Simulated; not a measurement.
The cost of calculations on CH5Cl2HfNO

CH5Cl2HfNO has 11 atoms, and is taken here with a charge of +1 and with spin multiplicity 2. A run at the CCSD(T)/def2-TZVPP level (303 basis functions) took 37 s, on one NVIDIA H100 GPU and 2 threads of an AMD EPYC 7R13 (Zen 3). Every run below took under a minute.

Neighbour distances include: Hf–Cl 2.36 Å, Hf–O 1.90 Å, Hf–N 2.00 Å, C–N 1.45 Å. Single points, computed with an electronic-structure code. Settings: unrestricted; core potential. Each one ran with one NVIDIA H100 GPU and 2 threads of an AMD EPYC 7R13 (Zen 3).

Method     Basis                       Energy (hartree)  Correlation energy (hartree)  Wall time  Notes
PBE-D4     def2-TZVPP (303 functions)  −1139.01800       –                             12 s
r²SCAN-D4  def2-TZVPP (303 functions)  −1139.44172       –                             8.1 s
B3LYP-D4   def2-TZVPP (303 functions)  −1139.62418       –                             7.6 s
PBE0-D4    def2-TZVPP (303 functions)  −1139.05692       –                             7.0 s
ωB97M-V    def2-TZVPP (303 functions)  −1139.36291       –                             9.0 s
B2PLYP     def2-TZVPP (303 functions)  −1139.06673       –                             9.0 s      13 frozen orbitals
MP2        def2-QZVPP (542 functions)  −1138.09891       −1.40153                      12 s       13 frozen orbitals
CCSD(T)    def2-TZVPP (303 functions)  −1138.04382       −1.38052                      37 s       13 frozen orbitals

No ratio to PBE-D4/def2-TZVPP is drawn for the higher levels, because of different settings or searches for a lower state. A busy host probably lengthened several of these runs.

The CCSD(T)/def2-TZVPP run was launched with:
    dft run in.yaml --threads 2 --pin off --events-out ev --progress --plain --max-ram 32768MiB --backend cuda --devices 0, --max-vram 18GiB

Times are wall-clock times, each measured once on a shared host, where other jobs can slow it. Other jobs may have used the GPU too. The program was a development build of December 2026, and later builds may differ in speed. Unless noted, its times include a search for a lower state from other starts. The results hold for the settings shown, and need not be converged.
